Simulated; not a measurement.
How long does r²SCAN take for GeSbH2O?

GeSbH2O (SMILES [GeH][O][SbH]) has 5 atoms, and is taken here as neutral and with spin multiplicity 2. A run at the r²SCAN-D4/def2-SVP level (82 basis functions) needed 2.0 s, on 1 thread of an AMD EPYC 9R45 (Zen 5). Every run below took under ten seconds.

Neighbour distances: Sb–O 2.01 Å, Ge–O 1.71 Å, Sb–H 1.74 Å, Ge–H 1.72 Å. Single points, computed with an electronic-structure code. Settings: unrestricted. Each run used 1 thread of an AMD EPYC 9R45 (Zen 5).

Method     Basis                    Energy (hartree)  Wall time  Notes
r²SCAN-D4  def2-SVP (82 functions)  −2393.37242       2.0 s      no search from other starts; core potential
HF         STO-3G (52 functions)    −8378.05586       1.7 s

No ratio is drawn from the two times, since the runs differ in settings.

The r²SCAN-D4/def2-SVP run was launched with:
    dft run input.yaml --threads 1 --pin off --max-ram 2610MiB --events-out events.jsonl --progress --plain --runs-dir runs

Times are wall-clock times, each measured once on a host shared with other jobs, which makes it rough. The program was a development build of December 2026, and later builds may differ in speed. Unless noted, its times include a search for a lower state from other starts. Results belong to these settings; their convergence is not shown here.
